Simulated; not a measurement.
# Timings for CGaS: PBE, CCSDT(Q) and more

CGaS has 3 atoms, and is taken here as neutral and with spin multiplicity 2. A run at the CCSDT(Q)/cc-pVDZ level (59 basis functions) took 58 s, on 1 thread of an Intel Xeon Platinum 8488C (Sapphire Rapids). Every run below took under a minute.

Neighbour distances: Ga–S 2.40 Å, Ga–C 1.87 Å, C–S 1.73 Å. Single points, run with an electronic-structure code. Settings: cc-pVDZ (59 functions); unrestricted. Hardware for each run: 1 thread of an Intel Xeon Platinum 8488C (Sapphire Rapids).

| Method | Energy (hartree) | Correlation energy (hartree) | Wall time | Notes |
| --- | --- | --- | --- | --- |
| PBE | −2360.51328 | – | 7.0 s |  |
| revPBE | −2360.80318 | – | 7.0 s |  |
| B97M-V | −2360.54659 | – | 26 s |  |
| r²SCAN | −2360.95509 | – | 15 s |  |
| HF | −2358.51590 | – | 5.5 s |  |
| B3LYP | −2361.08297 | – | 2.5 s |  |
| PBE0 | −2360.57655 | – | 3.0 s |  |
| ωB97M-V | −2360.88222 | – | 12 s |  |
| B2PLYP | −2360.42379 | – | 5.5 s | 20 frozen orbitals |
| RPA@PBE | −2358.96288 | −0.49101 | 10 s | 20 frozen orbitals |
| CCSD(T) | −2358.84419 | −0.32829 | 22 s | 20 frozen orbitals |
| CCSDT(Q) | −2358.84817 | −0.33226 | 58 s | 20 frozen orbitals |

No ratio to PBE is drawn for the higher levels, because of searches for a lower state. ⟨S²⟩ of the unrestricted determinant reaches 1.02, against 0.75 for a pure spin state. CCSDT(Q) lies 3.98 millihartree below CCSD(T). The T1 diagnostic reaches 0.061, so coupled cluster is less dependable here than usual.

The CCSDT(Q) run was launched with `dft run in.yaml --threads 1 --pin off --events-out ev --progress --plain --max-ram 2393MiB`.

Each time is the wall time of a single run on a host shared with other jobs, which makes it rough. The program was a development build of December 2026, and later builds may differ in speed. Unless noted, its times include a search for a lower state from other starts. Results belong to these settings; their convergence is not shown here.
